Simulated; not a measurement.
# How long does CCSD(T) take for C2BrF3?

C2BrF3 (SMILES FC(F)=C(F)Br) has 6 atoms, and is taken here as neutral and with spin multiplicity 1. A run at the CCSD(T)/def2-TZVPP level (203 basis functions) finished in 80 s, on 4 threads of an Intel Xeon at 2.6 GHz. Every run below took under five minutes.

Neighbour distances: C–Br 1.85 Å, C–F 1.31 to 1.32 Å, C–C 1.32 Å. Single points, computed with an electronic-structure code. Each one ran with 4 threads of an Intel Xeon at 2.6 GHz.

| Method | Basis | Energy (hartree) | Correlation energy (hartree) | HOMO–LUMO gap (eV) | Dipole (D) | Wall time | Notes |
| --- | --- | --- | --- | --- | --- | --- | --- |
| BLYP-D4 | def2-TZVPP (203 functions) | −2950.00139 | – | 4.62 | – | 1.2 s |  |
| revPBE-D4 | def2-TZVPP (203 functions) | −2949.68033 | – | 4.66 | – | 1.4 s |  |
| B97M-V | def2-TZVPP (203 functions) | −2949.43454 | – | 5.34 | – | 4.5 s |  |
| r²SCAN-D4 | def2-TZVPP (203 functions) | −2949.82725 | – | 5.13 | 0.42 | 2.7 s | also forces |
| HSE06-D4 | def2-TZVPP (203 functions) | −2949.32805 | – | 6.23 | – | 2.2 s |  |
| PBE0-D4 | def2-TZVPP (203 functions) | −2949.33917 | – | 7.02 | – | 1.9 s |  |
| r²SCANh-D4 | def2-TZVPP (203 functions) | −2949.80400 | – | 6.01 | – | 3.0 s |  |
| PBE-QIDH | def2-TZVPP (203 functions) | −2948.97052 | – | – | – | 3.6 s | 14 frozen orbitals |
| MP2 | def2-QZVPP (374 functions) | −2948.35789 | −1.72863 | – | – | 12 s | 14 frozen orbitals |
| RPA@PBE | def2-TZVPP (203 functions) | −2948.44900 | −1.96567 | – | – | 3.0 s | 14 frozen orbitals |
| CCSD(T) | def2-TZVPP (203 functions) | −2947.93856 | −1.37496 | – | – | 80 s | 14 frozen orbitals |

With matching settings and hardware, PBE-QIDH/def2-TZVPP took about 2.8 times as long as BLYP-D4/def2-TZVPP, RPA@PBE/def2-TZVPP about 2.4 times and CCSD(T)/def2-TZVPP about 64 times. No ratio to BLYP-D4/def2-TZVPP is drawn for r²SCAN-D4/def2-TZVPP or MP2/def2-QZVPP, since the runs differ in settings.

The CCSD(T)/def2-TZVPP run was launched with `dft run in.yaml --threads 4 --pin off --events-out ev --progress --plain --max-ram 10444MiB`.

Times are wall-clock times, each measured once on a host shared with other jobs, which makes it rough. The times of the program are those of a development build of December 2026. Unless noted, its times include a search for a lower state from other starts. Results belong to these settings; their convergence is not shown here.
